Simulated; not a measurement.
# CH4ClKO at 7 levels of theory: results, times and hardware

CH4ClKO has 8 atoms, and is taken here as neutral and with spin multiplicity 1. A run at the CCSD(T)/aug-pcseg-1 level (142 basis functions) took 1.7 min, on 1 thread of an Intel Xeon at 2.5 GHz (Skylake/Cascade Lake). Every run below took under five minutes.

Neighbour distances include: K–Cl 2.94 Å, K–O 2.15 Å, C–Cl 1.75 Å, K–H 2.90 Å. Single points, computed with an electronic-structure code. Settings: aug-pcseg-1 (142 functions). Each run used 1 thread of an Intel Xeon at 2.5 GHz (Skylake/Cascade Lake).

| Method | Energy (hartree) | Correlation energy (hartree) | Wall time | Notes |
| --- | --- | --- | --- | --- |
| PBE-D4 | −1175.26144 | – | 14 s |  |
| PBEsol-D3(BJ)-ATM | −1173.35221 | – | 14 s |  |
| B97M-V | −1175.46376 | – | 40 s |  |
| B3LYP-D4 | −1175.83957 | – | 17 s |  |
| HSE06-D3(BJ)-ATM | −1175.31686 | – | 15 s |  |
| ωB97X | −1175.76601 | – | 34 s |  |
| CCSD(T) | −1174.29849 | −0.71254 | 1.7 min | 12 frozen orbitals |

At the same numerical settings on the same kind of machine, B97M-V took about 2.8 times as long as PBE-D4, and HSE06-D3(BJ)-ATM about as long. No ratio to PBE-D4 is drawn for CCSD(T), since the runs differ in settings.

The CCSD(T) run was launched with `dft run run.yaml --threads 1 --pin off --max-ram 2610MiB --events-out events.jsonl --progress --plain --runs-dir runs`.

Times are wall-clock times, each measured once on a shared host, where other jobs can slow it. The program was a development build of December 2026, and later builds may differ in speed. Unless noted, its times include a search for a lower state from other starts. Results belong to these settings; their convergence is not shown here.
